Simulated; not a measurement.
# What r²SCAN and CCSD(T) cost for C4H8N2Si2

C4H8N2Si2 (SMILES [SiH3]c1cncnc1[SiH3]) has 16 atoms, and is taken here as neutral and with spin multiplicity 1. A run at the CCSD(T)/def2-SVP level (160 basis functions) finished in 3.4 min, on 2 threads of an AMD EPYC (Zen 3). Every run below took under five minutes.

Neighbour distances include: Si–C 1.90 to 1.91 Å, C–N 1.34 to 1.35 Å, C–C 1.41 to 1.42 Å, Si–H 1.50 to 1.51 Å. Single points, computed with an electronic-structure code. Hardware for each run: 2 threads of an AMD EPYC (Zen 3).

| Method | Basis | Energy (hartree) | Correlation energy (hartree) | Wall time | Notes |
| --- | --- | --- | --- | --- | --- |
| MP2 | def2-TZVPP (382 functions) | −844.25388 | −1.26531 | 84 s | 16 frozen orbitals |
| CCSD(T) | def2-SVP (160 functions) | −843.63326 | −1.14345 | 3.4 min | 16 frozen orbitals |

No ratio is drawn from the two times, since the runs differ in settings.

Another geometry was used too. Neighbour distances include: Si–C 1.88 to 1.90 Å, C–N 1.32 to 1.33 Å, C–C 1.39 to 1.40 Å, Si–H 1.46 to 1.47 Å. Single point, run with an electronic-structure code. Settings: def2-SVP (160 functions); no search from other starts. r²SCAN-D4 took 15 s on 2 threads of an AMD EPYC (Zen 3). Result: energy −845.11647 hartree, HOMO–LUMO gap 3.54 eV.

The CCSD(T)/def2-SVP run was launched with `dft run input.yaml --threads 2 --pin off --max-ram 5220MiB --events-out events.jsonl --progress --plain --runs-dir runs`.

Each time is the wall time of a single run on a shared host, where other jobs can slow it. The program was a development build of December 2026, and later builds may differ in speed. Unless noted, its times include a search for a lower state from other starts. The results hold for the settings shown, and need not be converged.
